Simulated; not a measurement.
CH6AlB at 7 levels of theory: results, times and hardware

CH6AlB has 9 atoms, and is taken here with a charge of +1 and with spin multiplicity 2. A run at the MP2/def2-QZVPP level (364 basis functions) took 50 s, on 2 threads of an Arm Neoverse V1. Every run below took under a minute.

Neighbour distances include: Al–C 1.96 Å, Al–B 2.12 Å, Al–H 1.60 Å, C–H 1.09 to 1.10 Å. Single points, run with an electronic-structure code. Settings: unrestricted. Each one ran with 2 threads of an Arm Neoverse V1.

Method     Basis                       Energy (hartree)  Correlation energy (hartree)  Wall time  Notes
PBE-D4     def2-TZVPP (188 functions)  −308.38216        –                             4.9 s
r²SCAN-D4  def2-TZVPP (188 functions)  −308.55178        –                             11 s
B3LYP-D4   def2-TZVPP (188 functions)  −308.66740        –                             7.5 s
PBE0-D4    def2-TZVPP (188 functions)  −308.41819        –                             6.5 s
ωB97M-V    def2-TZVPP (188 functions)  −308.54614        –                             24 s
B2PLYP     def2-TZVPP (188 functions)  −308.43256        –                             14 s       7 frozen orbitals
MP2        def2-TZVPP (188 functions)  −307.95428        −0.32974                      8.5 s      7 frozen orbitals
MP2        def2-QZVPP (364 functions)  −307.98597        −0.35063                      50 s       7 frozen orbitals

No ratio to PBE-D4/def2-TZVPP is drawn for the higher levels, because of different settings or searches for a lower state.

The MP2/def2-QZVPP run was launched with:
    dft run in.yaml --threads 2 --pin off --events-out ev --progress --plain --max-ram 4352MiB

Each time is the wall time of a single run on a shared host, where other jobs can slow it. The times of the program are those of a development build of December 2026. Unless noted, its times include a search for a lower state from other starts. The results hold for the settings shown, and need not be converged.
